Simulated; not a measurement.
# The cost of calculations on C2H3AsO

C2H3AsO (SMILES O=C1C[AsH]1) has 7 atoms, and is taken here as neutral and with spin multiplicity 1. A run at the CCSD(T)/def2-TZVPP level (183 basis functions) finished in 84 s, on 2 threads of an Arm Neoverse V2. Every run below took under five minutes.

Neighbour distances include: C–As 2.01 to 2.04 Å, C–O 1.18 Å, C–C 1.44 Å, As–H 1.53 Å. Single points, run with an electronic-structure code. Each run used 2 threads of an Arm Neoverse V2.

| Method | Basis | Energy (hartree) | Correlation energy (hartree) | HOMO–LUMO gap (eV) | Dipole (D) | Wall time | Notes |
| --- | --- | --- | --- | --- | --- | --- | --- |
| BLYP-D4 | def2-TZVPP (183 functions) | −2389.14705 | – | 3.01 | – | 2.1 s |  |
| revPBE-D4 | def2-TZVPP (183 functions) | −2388.92663 | – | 3.01 | – | 1.9 s |  |
| B97M-V | def2-TZVPP (183 functions) | −2388.68936 | – | 3.60 | – | 9.5 s |  |
| r²SCAN-D4 | def2-TZVPP (183 functions) | −2389.03453 | – | 3.43 | 2.15 | 5.0 s | also forces |
| BHLYP-D4 | def2-TZVPP (183 functions) | −2389.01661 | – | 7.48 | – | 3.1 s |  |
| HSE06-D4 | def2-TZVPP (183 functions) | −2388.67518 | – | 4.46 | – | 3.3 s |  |
| PBE0-D4 | def2-TZVPP (183 functions) | −2388.68115 | – | 5.24 | – | 3.0 s |  |
| B2PLYP | def2-TZVPP (183 functions) | −2388.63272 | – | – | – | 5.5 s | 12 frozen orbitals |
| MP2 | def2-QZVPP (350 functions) | −2387.73055 | −1.14273 | – | – | 20 s | 12 frozen orbitals |
| RPA@PBE | def2-TZVPP (183 functions) | −2387.74788 | −1.26867 | – | – | 4.8 s | 12 frozen orbitals |
| CCSD(T) | def2-TZVPP (183 functions) | −2387.40708 | −0.87082 | – | – | 84 s | 12 frozen orbitals |

On like hardware and at like settings, B2PLYP/def2-TZVPP took about 2.7 times as long as BLYP-D4/def2-TZVPP, RPA@PBE/def2-TZVPP about 2.3 times and CCSD(T)/def2-TZVPP about 41 times. No ratio to BLYP-D4/def2-TZVPP is drawn for r²SCAN-D4/def2-TZVPP or MP2/def2-QZVPP, since the runs differ in settings.

The CCSD(T)/def2-TZVPP run was launched with `dft run in.yaml --threads 2 --pin off --events-out ev --progress --plain --max-ram 4352MiB`.

Times are wall-clock times, each measured once on a host shared with other jobs, which makes it rough. The program was a development build of December 2026, and later builds may differ in speed. Unless noted, its times include a search for a lower state from other starts. Results belong to these settings; their convergence is not shown here.
